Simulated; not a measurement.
# The cost of calculations on WH3O4F

WH3O4F has 9 atoms, and is taken here as neutral and with spin multiplicity 3, which need not be its ground state. A run at the CCSD(T)/def2-SVP level (117 basis functions) needed 98 s, on 2 threads of an Intel Xeon 6975P-C (Granite Rapids). Every run below took under five minutes.

Neighbour distances: W–F 1.92 Å, W–O 1.87 to 1.92 Å, O–H 0.97 Å. Single points, run with an electronic-structure code. Settings: unrestricted; core potential. Hardware for each run: 2 threads of an Intel Xeon 6975P-C (Granite Rapids).

| Method | Basis | Energy (hartree) | Correlation energy (hartree) | Wall time | Notes |
| --- | --- | --- | --- | --- | --- |
| MP2 | def2-TZVPP (253 functions) | −468.96473 | −1.62275 | 23 s | 5 frozen orbitals |
| CCSD(T) | def2-SVP (117 functions) | −468.06101 | −1.26618 | 98 s | 5 frozen orbitals |

No cost ratio is given, since the runs differ in settings.

Another geometry was used too. Neighbour distances: W–F 1.92 Å, W–O 1.69 to 1.89 Å, O–H 0.96 Å. Single point, run with an electronic-structure code. Settings: def2-SVPD (174 functions); unrestricted; core potential. PBE0 took 19 s on 2 threads of an Intel Xeon 6975P-C (Granite Rapids). Result: energy −468.98712 hartree.

The CCSD(T)/def2-SVP run was launched with `dft run input.yaml --threads 2 --pin off --max-ram 5220MiB --events-out events.jsonl --progress --plain --runs-dir runs`.

Times are wall-clock times, each measured once on a host shared with other jobs, which makes it rough. The times of the program are those of a development build of December 2026. Unless noted, its times include a search for a lower state from other starts. Results belong to these settings; their convergence is not shown here.
